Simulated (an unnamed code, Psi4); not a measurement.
# What MP3 cost for CH3NSi

CH3NSi (SMILES N#C[SiH3]) has 6 atoms, and is taken here as neutral and with spin multiplicity 3, which need not be its ground state. A run at the MP3/def2-TZVP level (117 basis functions) took 50 s in Psi4, on 1 thread of an AMD EPYC 7R43 (Zen 3).

Neighbour distances: Si–C 1.87 Å, C–N 1.15 Å, Si–H 1.46 Å. Single points, computed with Psi4 1.11. Settings: unrestricted.

| Method | Basis | Energy (hartree) | Correlation energy (hartree) | Dipole (D) | Wall time | Hardware | Notes |
| --- | --- | --- | --- | --- | --- | --- | --- |
| M06-L | def2-TZVP (117 functions) | −383.94272 | – | 2.23 | 1.8 min | 1 thread, Intel Xeon 6975P-C (Granite Rapids) | also forces |
| HF | 3-21G (37 functions) | −380.71459 | – | 2.83 | 2.5 s | 1 thread, Intel Xeon Platinum 8488C (Sapphire Rapids) |  |
| BHLYP | def2-TZVP (117 functions) | −383.90511 | – | 2.40 | 38 s | 1 thread, Intel Xeon 6975P-C (Granite Rapids) | also forces |
| HSE06 | def2-TZVP (117 functions) | −383.73806 | – | 2.34 | 2.4 min | 1 thread, Intel Xeon Platinum 8488C (Sapphire Rapids) |  |
| PBE0 | def2-TZVP (117 functions) | −383.71300 | – | 2.33 | 67 s | 1 thread, Intel Xeon 6975P-C (Granite Rapids) | also forces |
| MP3 | def2-TZVP (117 functions) | −383.26960 | −0.41949 | – | 50 s | 1 thread, AMD EPYC 7R43 (Zen 3) | 7 frozen orbitals |

On like hardware and at like settings, PBE0/def2-TZVP took about 0.62 times as long as M06-L/def2-TZVP. A ratio under one can come from fewer iterations or a quieter host. No ratio to M06-L/def2-TZVP is drawn for HSE06/def2-TZVP or MP3/def2-TZVP, since the runs differ in hardware and settings.

Another geometry was used too. Neighbour distances: Si–C 1.85 Å, C–N 1.15 Å, Si–H 1.48 Å. Single points, run with the unnamed code. Settings: def2-TZVP (117 functions); unrestricted; no search from other starts. Each run used 4 threads of an Intel Xeon at 2.7 GHz.

| Method | Energy (hartree) | Notes |
| --- | --- | --- |
| PBE-D4 | −383.68726 | started from an earlier run |
| r²SCAN-D4 | −383.87738 | started from an earlier run |
| PBE0-D4 | −383.72103 |  |

No ratio to PBE-D4 is drawn for r²SCAN-D4 or PBE0-D4, because of different settings or a start from an earlier run.

The MP3/def2-TZVP run was launched with `python ch3nsi.py`.

Times are wall-clock times, each measured once on a host shared with other jobs, which makes it rough. The unnamed code was a development build of December 2026. Results belong to these settings; their convergence is not shown here.
